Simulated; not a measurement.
# CH4OSeSi at 11 levels of theory: results, times and hardware

CH4OSeSi (SMILES O[SiH]1C[Se]1) has 8 atoms, and is taken here as neutral and with spin multiplicity 1. A run at the CCSD(T)/def2-TZVPP level (208 basis functions) took 77 s, on 4 threads of an Arm Neoverse V1. Every run below took under five minutes.

Neighbour distances include: Si–Se 2.22 Å, C–Se 2.04 Å, Si–O 1.63 Å, Si–C 1.82 Å. Single points, run with an electronic-structure code. Each one ran with 4 threads of an Arm Neoverse V1.

| Method | Basis | Energy (hartree) | Correlation energy (hartree) | HOMO–LUMO gap (eV) | Dipole (D) | Wall time | Notes |
| --- | --- | --- | --- | --- | --- | --- | --- |
| LDA | def2-TZVPP (208 functions) | −2801.40518 | – | 4.19 | – | 1.0 s |  |
| BLYP-D4 | def2-TZVPP (208 functions) | −2806.90853 | – | 4.15 | – | 1.6 s |  |
| B97M-V | def2-TZVPP (208 functions) | −2806.36221 | – | 4.80 | – | 7.5 s |  |
| r²SCAN-D4 | def2-TZVPP (208 functions) | −2806.80125 | – | 4.73 | 1.92 | 4.1 s | also forces |
| HSE06-D4 | def2-TZVPP (208 functions) | −2806.35838 | – | 5.50 | – | 2.7 s |  |
| PBE0-D4 | def2-TZVPP (208 functions) | −2806.36783 | – | 6.28 | – | 2.5 s |  |
| ωB97X-V | def2-TZVPP (208 functions) | −2806.58944 | – | 10.66 | – | 6.5 s |  |
| B2PLYP | def2-TZVPP (208 functions) | −2806.31196 | – | – | – | 4.2 s | 16 frozen orbitals |
| MP2 | def2-QZVPP (393 functions) | −2805.14986 | −1.14065 | – | – | 15 s | 16 frozen orbitals |
| RPA@PBE | def2-TZVPP (208 functions) | −2805.14795 | −1.25564 | – | – | 3.6 s | 16 frozen orbitals |
| CCSD(T) | def2-TZVPP (208 functions) | −2804.80037 | −0.85295 | – | – | 77 s | 16 frozen orbitals |

With matching settings and hardware, B2PLYP/def2-TZVPP took about 4.2 times as long as LDA/def2-TZVPP, RPA@PBE/def2-TZVPP about 3.6 times and CCSD(T)/def2-TZVPP about 77 times. No ratio to LDA/def2-TZVPP is drawn for r²SCAN-D4/def2-TZVPP or MP2/def2-QZVPP, since the runs differ in settings.

The CCSD(T)/def2-TZVPP run was launched with `dft run in.yaml --threads 4 --pin off --events-out ev --progress --plain --max-ram 10444MiB`.

Each time is the wall time of a single run on a shared host, where other jobs can slow it. The program was a development build of December 2026, and later builds may differ in speed. Unless noted, its times include a search for a lower state from other starts. Results belong to these settings; their convergence is not shown here.
